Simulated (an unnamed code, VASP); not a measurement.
# Timings for CaSiO3: PBE, HSE06 and more

The system is a crystal of composition CaSiO3. A run at the HSE06 level (5 atoms, 4×4×4 k mesh) finished in 31 s in the unnamed code, on one NVIDIA H100 GPU and 2 threads of an AMD EPYC 7R13 (Zen 3).

Cell: 5 atoms, space group Pm-3m, edges of 3.571 Å, angles of 90°, 9.11 Å³ per atom. Single points, computed with the unnamed code. Settings: no spin polarisation.

| Method | Basis | k mesh | Gap (eV) | Pressure (GPa) | Wall time | Hardware | Notes |
| --- | --- | --- | --- | --- | --- | --- | --- |
| PBE | PAW, 420 eV | 6×6×6 | 3.98 | – | 8.3 s | 2 threads, AMD EPYC 7R13 (Zen 3) | also optical spectra |
| r²SCAN | PAW, 500 eV | 6×6×6 | 4.89 | – | 12 s | 2 threads, AMD EPYC 7R13 (Zen 3) | also fields on a grid and optical spectra |
| HSE06 | PAW, 420 eV | 4×4×4 | 5.85 | −0.7 | 31 s | 1 × NVIDIA H100 + 2 threads, AMD EPYC 7R13 (Zen 3) | also forces, stress and bands on a path |

No ratio to PBE is drawn for r²SCAN or HSE06, since the runs differ in hardware or settings.

Starting cell: 5 atoms, space group Pm-3m, edges of 3.610 Å, angles of 90°, 9.41 Å³ per atom. Relaxation of cell and atoms, computed with VASP 6.6.1. Settings: plane waves to 660 eV with PAW (Ca_sv, O, Si); a 6×6×6 k mesh; no spin polarisation; r²SCAN. Result: relaxed volume 9.13 Å³/atom, gap 4.82 eV.

r²SCAN includes a first relaxation with PBE.

Each step of the r²SCAN (VASP) run was launched with `mpirun -np 1 vasp_std > vasp.out`.

Each time is the wall time of a single run on a host shared with other jobs, which makes it rough. Other jobs may have used the GPU too. The unnamed code was a development build of December 2026, and later builds may differ in speed. Gaps are read on the k mesh, which can miss the band edges. Results belong to these settings; their convergence is not shown here.
